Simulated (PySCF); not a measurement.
# C3H6ClNO at 2 levels of theory: results, times and hardware

C3H6ClNO (SMILES NC(=O)CCCl) has 12 atoms, and is taken here as neutral and with spin multiplicity 1. A TDDFT calculation at the PBE0/def2-SVPD level (178 basis functions) took 16 s in PySCF, on 1 thread of an Arm Neoverse V2. Every run below took under a minute.

Neighbour distances include: C–Cl 1.79 Å, C–O 1.21 Å, C–N 1.35 Å, C–C 1.52 to 1.53 Å. TDDFT calculations with polarisability, run with PySCF 2.14.0 (with in-house routines). Settings: def2-SVPD (178 functions); density fitting. Each one ran with 1 thread of an Arm Neoverse V2.

| Method | Lowest singlet excitation (eV) | HOMO–LUMO gap (eV) | Wall time | Notes |
| --- | --- | --- | --- | --- |
| KT3 | 5.36 | 5.30 | 14 s | 3 singlets and 5 triplets; Tamm–Dancoff; continuum solvent, benzene |
| PBE0 | 5.64 | 7.62 | 16 s | 6 singlets and 2 triplets |

No ratio is drawn from the two times, since the runs differ in settings.

Each time is the wall time of a single run on a shared host, where other jobs can slow it. The results hold for the settings shown, and need not be converged.
